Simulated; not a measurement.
# What LDA and HSE06 cost for C3H4S

C3H4S has 8 atoms, and is taken here with a charge of −1 and with spin multiplicity 2. A run at the HSE06-D4/aug-pcseg-2 level (280 basis functions) needed 1.9 min, on 2 threads of an Arm Neoverse V1.

Neighbour distances: C–S 1.68 Å, C–C 1.21 to 1.45 Å, S–H 1.35 Å, C–H 1.09 Å. Single points, run with an electronic-structure code. Settings: unrestricted. Each one ran with 2 threads of an Arm Neoverse V1.
- LDA (x2c-TZVPPall, 191 functions; scalar-relativistic): 17 s; energy −513.50246 hartree
- HSE06-D4 (aug-pcseg-2, 280 functions; also forces): 1.9 min; energy −514.60772 hartree

No ratio is drawn from the two times, since the runs differ in settings.

The HSE06-D4/aug-pcseg-2 run was launched with `dft run in.yaml --threads 2 --pin off --events-out ev --progress --plain --max-ram 4352MiB`.

Times are wall-clock times, each measured once on a shared host, where other jobs can slow it. The times of the program are those of a development build of December 2026. Unless noted, its times include a search for a lower state from other starts. The results hold for the settings shown, and need not be converged.
